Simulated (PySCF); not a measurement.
How long does PBE0 take for C5H8GeN2?

C5H8GeN2 (SMILES [NH2][GeH2][c]1ccccn1) has 16 atoms, and is taken here as neutral and with spin multiplicity 1. An NMR calculation at the PBE0/pcSseg-1 level (200 basis functions) finished in 54 s in PySCF, on 1 thread of an Arm Neoverse N1. Every run below took under a minute.

Neighbour distances include: Ge–N 1.83 Å, Ge–C 1.96 Å, C–N 1.33 to 1.34 Å, C–C 1.39 to 1.40 Å. NMR calculations, run with PySCF 2.14.0 (with in-house routines). Settings: pcSseg-1 (200 functions); density fitting. Each one ran with 1 thread of an Arm Neoverse N1.

Method  Mean C shielding (ppm)  Mean H shielding (ppm)  HOMO–LUMO gap (eV)  Wall time  Notes
B97-2   41.0                    26.08                   5.61                53 s
PBE0    37.8                    25.77                   6.13                54 s       continuum solvent, chloroform

No ratio is drawn from the two times, since the runs differ in settings.

Times are wall-clock times, each measured once on a shared host, where other jobs can slow it. Results belong to these settings; their convergence is not shown here.
